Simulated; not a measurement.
# What PBE and PBE0 cost for BSiH5O2ClF

BSiH5O2ClF has 11 atoms, and is taken here as neutral and with spin multiplicity 1. A geometry optimisation at the PBE0-D4/6-31G* level (108 basis functions) needed 60 s, on 2 threads of an Arm Neoverse V1. Every run below took under five minutes.

Neighbour distances at the start include: B–Cl 1.84 Å, Si–O 1.67 Å, B–F 1.32 Å, B–O 1.34 Å. No bond of normal length joins BHOClF and SiH4O, which come within 2.57 Å. Geometry optimisation, run with an electronic-structure code. Settings: 6-31G* (108 functions). PBE0-D4 took 60 s on 2 threads of an Arm Neoverse V1. Result: energy −1027.41928 hartree, dipole 2.54 D.

Neighbour distances at the start include: B–Cl 1.84 Å, Si–O 1.69 Å, B–F 1.32 Å, B–O 1.36 Å. No bond of normal length joins BHOClF and SiH4O, which come within 2.57 Å. Geometry optimisation, run with an electronic-structure code. Settings: 6-31G* (108 functions). PBE-D4 took 18 s on 2 threads of an Intel Xeon Platinum 8559C (Emerald Rapids). Result: energy −1027.33889 hartree, dipole 2.99 D.

The PBE0-D4 run was launched with `dft run input.yaml --threads 2 --pin off --max-ram 3072MiB --backend cpu --events-out ev --progress --plain --runs-dir out`.

Each time is the wall time of a single run on a shared host, where other jobs can slow it. The program was a development build of December 2026, and later builds may differ in speed. Unless noted, its times include a search for a lower state from other starts. The results hold for the settings shown, and need not be converged.
